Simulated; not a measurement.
# Timings for CH4GaNaSi: HF and r²SCAN

CH4GaNaSi has 8 atoms, and is taken here as neutral and with spin multiplicity 1. A run at the r²SCAN-D4/def2-SVP level (99 basis functions) finished in 2.1 s, on 2 threads of an Arm Neoverse V2. Every run below took under ten seconds.

Neighbour distances include: Ga–C 2.24 Å, Na–Si 2.86 Å, Si–C 1.84 Å, Si–H 1.52 Å. Single points, computed with an electronic-structure code. Each one ran with 2 threads of an Arm Neoverse V2.

| Method | Basis | Energy (hartree) | Wall time | Notes |
| --- | --- | --- | --- | --- |
| r²SCAN-D4 | def2-SVP (99 functions) | −2416.55151 | 2.1 s | no search from other starts |
| HF | STO-3G (45 functions) | −2385.87939 | 0.80 s |  |

No cost ratio is given, since the runs differ in settings.

The r²SCAN-D4/def2-SVP run was launched with `dft run input.yaml --threads 2 --pin off --max-ram 4350MiB --events-out events.jsonl --progress --plain --runs-dir runs`.

Times are wall-clock times, each measured once on a shared host, where other jobs can slow it. The times of the program are those of a development build of December 2026. Unless noted, its times include a search for a lower state from other starts. The results hold for the settings shown, and need not be converged.
